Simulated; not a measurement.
# Timings for KPNH3Se: r²SCAN, CCSD(T) and more

KPNH3Se has 7 atoms, and is taken here as neutral and with spin multiplicity 1. A run at the CCSD(T)/def2-SVP level (103 basis functions) took 6.9 s, on 2 threads of an Arm Neoverse V2.

Neighbour distances include: K–Se 3.05 Å, P–Se 2.25 Å, K–P 3.42 Å, K–N 2.75 Å. Single points, computed with an electronic-structure code. Hardware for each run: 2 threads of an Arm Neoverse V2.

| Method | Basis | Energy (hartree) | Correlation energy (hartree) | HOMO–LUMO gap (eV) | Dipole (D) | Wall time | Notes |
| --- | --- | --- | --- | --- | --- | --- | --- |
| PBE0 | def2-TZVPD (200 functions) | −3398.85946 | – | 3.42 | 9.54 | 9.3 s | also forces |
| MP2 | def2-TZVPP (196 functions) | −3396.85703 | −0.80906 | – | – | 4.2 s | 20 frozen orbitals |
| CCSD(T) | def2-SVP (103 functions) | −3396.10743 | −0.62344 | – | – | 6.9 s | 20 frozen orbitals |

No ratio to PBE0/def2-TZVPD is drawn for MP2/def2-TZVPP or CCSD(T)/def2-SVP, since the runs differ in settings.

Another geometry was used too. Neighbour distances include: K–Se 2.91 Å, P–Se 2.17 Å, K–P 3.21 Å, K–N 3.05 Å. Single point, computed with an electronic-structure code. Settings: def2-SVP (103 functions); no search from other starts. r²SCAN-D4 took 2.2 s on 2 threads of an Arm Neoverse V2. Result: energy −3398.84418 hartree.

The CCSD(T)/def2-SVP run was launched with `dft run input.yaml --threads 2 --pin off --max-ram 4350MiB --events-out events.jsonl --progress --plain --runs-dir runs`.

Each time is the wall time of a single run on a host shared with other jobs, which makes it rough. The times of the program are those of a development build of December 2026. Unless noted, its times include a search for a lower state from other starts. The results hold for the settings shown, and need not be converged.
